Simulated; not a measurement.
# The cost of calculations on TaAl15O24

The system is a supercell of composition TaAl15O24. A run at the HSE06 level (40 atoms, 1×1×1 shifted k mesh) took 31 s, on one NVIDIA H100 GPU and 5 threads of an AMD EPYC 7R13 (Zen 3). Every run below took under a minute.

Cell: 40 atoms, edges of 5.139, 10.279 and 10.279 Å, angles of 55.3°, 8.56 Å³ per atom. Single points with forces, populations and analysis of states, run with an electronic-structure code. Settings: a 1×1×1 shifted k mesh; spin-polarised; symmetry off.

| Method | Basis | Gap (eV) | Largest force (eV/Å) | Net moment (μB) | Wall time | Hardware |
| --- | --- | --- | --- | --- | --- | --- |
| r²SCAN | PAW, 500 eV | 0.82 | 0.270 | 2.00 | 38 s | 5 threads, AMD EPYC 7R13 (Zen 3) |
| HSE06 | PAW, 420 eV | 1.98 | 0.233 | 2.00 | 31 s | 1 × NVIDIA H100 + 5 threads, AMD EPYC 7R13 (Zen 3) |

No cost ratio is given, since the runs differ in hardware and settings.

The HSE06 run was launched with `dft run in.yaml --threads 5 --pin off --max-ram 61750MiB --runs-dir r --events-out ev --progress --plain --backend cuda --devices 0, --max-vram 37GiB`.

Each time is the wall time of a single run on a host shared with other jobs, which makes it rough. Other jobs may have used the GPU too. The program was a development build of December 2026, and later builds may differ in speed. With spin, its times can include a search for a lower state. Gaps lie between the cell's highest filled and lowest empty level on the k mesh. The 1×1×1 mesh is coarse, and a denser one would cost more. Results belong to these settings; their convergence is not shown here.
